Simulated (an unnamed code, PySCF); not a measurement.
# C4H6ClF3: results and run times by method

C4H6ClF3 (SMILES CC(CCl)C(F)(F)F) has 14 atoms, and is taken here as neutral and with spin multiplicity 1. A run at the CCSD(T)/def2-SVP level (146 basis functions) needed 34 s in the unnamed code, on 4 threads of an Arm Neoverse V2.

Neighbour distances: C–Cl 1.80 Å, C–F 1.34 to 1.35 Å, C–C 1.52 to 1.53 Å, C–H 1.10 Å. Single points, run with the unnamed code. Each one ran with 4 threads of an Arm Neoverse V2.

| Method | Basis | Energy (hartree) | Correlation energy (hartree) | Wall time | Notes |
| --- | --- | --- | --- | --- | --- |
| MP2 | def2-TZVPP (343 functions) | −914.61826 | −1.61017 | 7.5 s | 12 frozen orbitals |
| CCSD(T) | def2-SVP (146 functions) | −913.63568 | −1.33103 | 34 s | 12 frozen orbitals |

No ratio is drawn from the two times, since the runs differ in settings.

Another geometry was used too. Neighbour distances: C–Cl 1.78 Å, C–F 1.34 Å, C–C 1.53 Å, C–H 1.09 to 1.10 Å. TDDFT calculation with polarisability, computed with PySCF 2.14.0 (with in-house routines). Settings: def2-SVPD (224 functions); density fitting; PBE0 (6 singlets and 2 triplets). Result: lowest singlet excitation 7.38 eV, HOMO–LUMO gap 9.06 eV.

Another geometry was used too. Neighbour distances: C–Cl 1.79 Å, C–F 1.33 to 1.34 Å, C–C 1.53 Å, C–H 1.09 to 1.10 Å. Single point, computed with the unnamed code. Settings: def2-SVP (146 functions); no search from other starts. r²SCAN-D4 took 1.7 s on 4 threads of an Arm Neoverse V2. Result: energy −915.05509 hartree.

The CCSD(T)/def2-SVP run was launched with `dft run input.yaml --threads 4 --pin off --max-ram 7830MiB --events-out events.jsonl --progress --plain --runs-dir runs`.

Each time is the wall time of a single run on a shared host, where other jobs can slow it. The times of the unnamed code are those of a development build of December 2026. Unless noted, its times include a search for a lower state from other starts. Results belong to these settings; their convergence is not shown here.
